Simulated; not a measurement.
# Timings for C3H8AlIn: HF and r²SCAN

C3H8AlIn has 13 atoms, and is taken here as neutral and with spin multiplicity 1. A run at the r²SCAN-D4/def2-SVP level (126 basis functions) needed 3.9 s, on 2 threads of an Arm Neoverse V1. Every run below took under ten seconds.

Neighbour distances include: In–C 2.37 Å, Al–C 1.97 Å, C–C 1.52 to 1.56 Å, Al–H 1.57 Å. Single points, run with an electronic-structure code. Each one ran with 2 threads of an Arm Neoverse V1.
- r²SCAN-D4 (def2-SVP, 126 functions; no search from other starts; core potential): 3.9 s; energy −551.46057 hartree
- HF (STO-3G, 59 functions): 0.66 s; energy −6038.69652 hartree

No ratio is drawn from the two times, since the runs differ in settings.

The r²SCAN-D4/def2-SVP run was launched with `dft run input.yaml --threads 2 --pin off --max-ram 4350MiB --events-out events.jsonl --progress --plain --runs-dir runs`.

Each time is the wall time of a single run on a shared host, where other jobs can slow it. The times of the program are those of a development build of December 2026. Unless noted, its times include a search for a lower state from other starts. Results belong to these settings; their convergence is not shown here.
